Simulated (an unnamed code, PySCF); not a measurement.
# Timings for C5H8Ge: CCSD(T) and more

C5H8Ge (SMILES [GeH3][C]1=CC=CC1) has 14 atoms, and is taken here as neutral and with spin multiplicity 1. A run at the CCSD(T)/def2-SVP level (142 basis functions) took 38 s in the unnamed code, on 2 threads of an Intel Xeon at 2.7 GHz.

Neighbour distances: Ge–C 1.94 Å, C–C 1.35 to 1.51 Å, Ge–H 1.54 Å, C–H 1.09 to 1.11 Å. Single points, run with the unnamed code. Each run used 2 threads of an Intel Xeon at 2.7 GHz.

| Method | Basis | Energy (hartree) | Correlation energy (hartree) | Wall time | Notes |
| --- | --- | --- | --- | --- | --- |
| MP2 | def2-TZVPP (315 functions) | −2270.45286 | −1.06683 | 16 s | 14 frozen orbitals |
| CCSD(T) | def2-SVP (142 functions) | −2269.89551 | −0.98293 | 38 s | 14 frozen orbitals |

No cost ratio is given, since the runs differ in settings.

Another geometry was used too. Neighbour distances: Ge–C 1.93 Å, C–C 1.34 to 1.50 Å, Ge–H 1.49 Å, C–H 1.07 to 1.09 Å. Single point, computed with the unnamed code. Settings: def2-SVP (142 functions); no search from other starts. r²SCAN-D4 took 2.7 s on 2 threads of an Intel Xeon at 2.7 GHz. Result: energy −2271.77176 hartree, HOMO–LUMO gap 4.04 eV.

Another geometry was used too. Neighbour distances: Ge–C 1.94 Å, C–C 1.40 to 1.49 Å, Ge–H 1.54 Å, C–H 1.09 to 1.31 Å. The geometry need not be a minimum. Single point, computed with PySCF 2.14.0 (with in-house routines). Settings: pcSseg-1 (166 functions); density fitting; B97-D. Result: energy −2272.91475 hartree, HOMO–LUMO gap 4.89 eV, dipole 0.81 D.

The CCSD(T)/def2-SVP run was launched with `dft run input.yaml --threads 2 --pin off --max-ram 5220MiB --events-out events.jsonl --progress --plain --runs-dir runs`.

Times are wall-clock times, each measured once on a shared host, where other jobs can slow it. The unnamed code was a development build of December 2026, and later builds may differ in speed. Unless noted, its times include a search for a lower state from other starts. The results hold for the settings shown, and need not be converged.
